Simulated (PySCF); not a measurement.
# Timings for NdBr2: BP86 and TPSS

NdBr2 has 3 atoms, and is taken here with a charge of +1 and with spin multiplicity 1. A run at the TPSS level (97 basis functions) finished in 5.8 s in PySCF, on 2 threads of an Arm Neoverse V2, building on an earlier run. Every run below took under ten seconds.

Neighbour distances: Nd–Br 2.58 Å. Single points with forces, computed with PySCF 2.14.0. Settings: Nd lcecp-1-SVP with ECP49, Br def2-SVP (97 functions); density fitting; 3 f electrons in the core, outside the multiplicity; started from an earlier run. Each run used 2 threads of an Arm Neoverse V2.
- BP86: 4.5 s; energy −5182.12614 hartree, HOMO–LUMO gap 3.42 eV
- TPSS: 5.8 s; energy −5181.35268 hartree, HOMO–LUMO gap 3.52 eV

No ratio is drawn from the two times, because of a start from an earlier run.

The TPSS run was launched with `OMP_NUM_THREADS=2 python run.py`.

Each time is the wall time of a single run on a host shared with other jobs, which makes it rough. The results hold for the settings shown, and need not be converged.
